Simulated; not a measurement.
# What PBE and PBE0 cost for GeI3

GeI3 has 4 atoms, and is taken here with a charge of −1 and with spin multiplicity 3, which need not be its ground state. A run at the PBE0-D4/def2-TZVPD level (231 basis functions) finished in 21 s, on 4 threads of an Arm Neoverse V2. Every run below took under a minute.

Neighbour distances: Ge–I 2.70 Å. Single points, computed with an electronic-structure code. Settings: def2-TZVPD (231 functions); unrestricted; no search from other starts; core potential. Hardware for each run: 4 threads of an Arm Neoverse V2.
- PBE-D4 (started from an earlier run): 5.0 s; energy −2969.92835 hartree
- r²SCAN-D4 (started from an earlier run): 12 s; energy −2970.60556 hartree
- PBE0-D4: 21 s; energy −2970.04789 hartree

No ratio to PBE-D4 is drawn for r²SCAN-D4 or PBE0-D4, because of different settings or a start from an earlier run. The highest filled level lies above zero in at least one run, where the extra charge is then held only by the finite basis.

The PBE0-D4 run was launched with `dft run in.yaml --threads 4 --pin off --events-out ev --progress --plain --max-ram 3916MiB`.

Each time is the wall time of a single run on a shared host, where other jobs can slow it. The program was a development build of December 2026, and later builds may differ in speed. Results belong to these settings; their convergence is not shown here.
